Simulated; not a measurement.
# The cost of calculations on WS2F2

WS2F2 has 5 atoms, and is taken here as neutral and with spin multiplicity 3, which need not be its ground state. A run at the CCSD(T)/def2-SVP level (96 basis functions) finished in 90 s, on 2 threads of an Arm Neoverse N1. Every run below took under five minutes.

Neighbour distances: W–S 2.14 Å, W–F 1.87 Å. Single points, run with an electronic-structure code. Settings: def2-TZVP (176 functions); unrestricted; no search from other starts; core potential. Each one ran with 4 threads of an Arm Neoverse N1.
- PBE-D4 (started from an earlier run): 6.0 s; energy −1062.95311 hartree
- r²SCAN-D4 (started from an earlier run): 15 s; energy −1063.33096 hartree
- PBE0-D4: 20 s; energy −1062.93923 hartree

No ratio to PBE-D4 is drawn for r²SCAN-D4 or PBE0-D4, because of different settings or a start from an earlier run.

Another geometry was used too. Neighbour distances: W–S 2.19 Å, W–F 1.86 Å. Single points, run with an electronic-structure code. Settings: unrestricted; core potential. Each run used 2 threads of an Arm Neoverse N1.
- MP2 (def2-TZVPP, 202 functions; 12 frozen orbitals): 68 s; energy −1061.86906 hartree, correlation energy −1.29017 hartree
- CCSD(T) (def2-SVP, 96 functions; 12 frozen orbitals): 90 s; energy −1060.99781 hartree, correlation energy −0.97962 hartree

No cost ratio is given, since the runs differ in settings.

The CCSD(T)/def2-SVP run was launched with `dft run input.yaml --threads 2 --pin off --max-ram 5220MiB --events-out events.jsonl --progress --plain --runs-dir runs`.

Times are wall-clock times, each measured once on a host shared with other jobs, which makes it rough. The times of the program are those of a development build of December 2026. Unless noted, its times include a search for a lower state from other starts. The results hold for the settings shown, and need not be converged.
